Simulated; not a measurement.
# Timings for C3H5NO2: PBE, CCSD(T) and more

C3H5NO2 (SMILES CN=C(O)C=O) has 11 atoms, and is taken here as neutral and with spin multiplicity 1. A run at the CCSD(T)/def2-TZVPP level (256 basis functions) needed 4.0 min, on 4 threads of an Arm Neoverse V1. Every run below took under five minutes.

Neighbour distances include: C–O 1.20 to 1.35 Å, C–N 1.26 to 1.44 Å, C–C 1.50 Å, O–H 0.97 Å. Single points, run with an electronic-structure code. Each one ran with 4 threads of an Arm Neoverse V1.

| Method | Basis | Energy (hartree) | Correlation energy (hartree) | HOMO–LUMO gap (eV) | Dipole (D) | Wall time | Notes |
| --- | --- | --- | --- | --- | --- | --- | --- |
| PBE-D4 | def2-TZVPP (256 functions) | −322.27026 | – | 2.53 | 1.20 | 2.7 s | also forces |
| r²SCAN-D4 | def2-TZVPP (256 functions) | −322.45899 | – | 2.93 | 1.25 | 5.0 s | also forces |
| PBE0-D4 | def2-TZVPP (256 functions) | −322.27171 | – | 5.06 | – | 2.8 s |  |
| ωB97M-V | def2-TZVPP (256 functions) | −322.51983 | – | 9.70 | 1.18 | 11 s | also forces |
| ωB97X-V | def2-TZVPP (256 functions) | −322.52546 | – | 9.83 | – | 7.5 s |  |
| B2PLYP | def2-TZVPP (256 functions) | −322.38888 | – | – | – | 6.0 s | 6 frozen orbitals |
| MP2 | def2-QZVPP (492 functions) | −322.03658 | −1.23248 | – | – | 28 s | 6 frozen orbitals |
| CCSD(T) | def2-TZVPP (256 functions) | −322.01249 | −1.22276 | – | – | 4.0 min | 6 frozen orbitals |

On like hardware and at like settings, r²SCAN-D4/def2-TZVPP took about 1.9 times as long as PBE-D4/def2-TZVPP, and ωB97M-V/def2-TZVPP about 4.1 times. No ratio to PBE-D4/def2-TZVPP is drawn for the other higher levels, since the runs differ in settings.

The CCSD(T)/def2-TZVPP run was launched with `dft run in.yaml --threads 4 --pin off --events-out ev --progress --plain --max-ram 10444MiB`.

Each time is the wall time of a single run on a shared host, where other jobs can slow it. The program was a development build of December 2026, and later builds may differ in speed. Unless noted, its times include a search for a lower state from other starts. Results belong to these settings; their convergence is not shown here.
